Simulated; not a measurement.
# What HF and r²SCAN cost for LiSi2H4

LiSi2H4 (SMILES [SiH2+][Li-][SiH2+]) has 7 atoms, and is taken here with a charge of +1 and with spin multiplicity 1. A run at the r²SCAN-D4/def2-SVP level (65 basis functions) finished in 1.8 s, on 1 thread of an Arm Neoverse V1. Every run below took under ten seconds.

Neighbour distances: Li–Si 2.61 Å, Si–H 1.48 Å. Single points, run with an electronic-structure code. Each one ran with 1 thread of an Arm Neoverse V1.

| Method | Basis | Energy (hartree) | Wall time | Notes |
| --- | --- | --- | --- | --- |
| r²SCAN-D4 | def2-SVP (65 functions) | −588.30234 | 1.8 s | no search from other starts |
| HF | STO-3G (27 functions) | −580.69565 | 0.12 s |  |

No cost ratio is given, since the runs differ in settings.

The r²SCAN-D4/def2-SVP run was launched with `dft run input.yaml --threads 1 --pin off --max-ram 2610MiB --events-out events.jsonl --progress --plain --runs-dir runs`.

Each time is the wall time of a single run on a shared host, where other jobs can slow it. The times of the program are those of a development build of December 2026. Unless noted, its times include a search for a lower state from other starts. Results belong to these settings; their convergence is not shown here.
